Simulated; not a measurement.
CH4AlNSi: results and run times by method

CH4AlNSi has 8 atoms, and is taken here as neutral and with spin multiplicity 1. A run at the CCSD(T)/def2-TZVPP level (202 basis functions) took 54 s, on 2 threads of an Arm Neoverse V1.

Neighbour distances include: Si–N 1.56 Å, Si–C 1.68 Å, Al–N 1.76 Å, Al–H 1.58 Å. Single points, run with an electronic-structure code. Settings: def2-TZVPP (202 functions). Hardware for each run: 2 threads of an Arm Neoverse V1.

Method     Energy (hartree)  Correlation energy (hartree)  HOMO–LUMO gap (eV)  Wall time  Notes
PBE-D4     −626.77820        –                             –                   2.5 s
r²SCAN-D4  −627.07166        –                             –                   5.5 s
B3LYP-D4   −627.23887        –                             –                   3.0 s
PBE0-D4    −626.82844        –                             5.02                3.5 s
ωB97M-V    −627.10423        –                             –                   11 s
CCSD(T)    −626.09980        −0.61048                      –                   54 s       12 frozen orbitals

At the same numerical settings on the same kind of machine, r²SCAN-D4 took about 2.2 times as long as PBE-D4, ωB97M-V about 4.4 times and CCSD(T) about 22 times.

The CCSD(T) run was launched with:
    dft run in.yaml --threads 2 --pin off --events-out ev --progress --plain --max-ram 4352MiB

Each time is the wall time of a single run on a host shared with other jobs, which makes it rough. The times of the program are those of a development build of December 2026. Unless noted, its times include a search for a lower state from other starts. The results hold for the settings shown, and need not be converged.
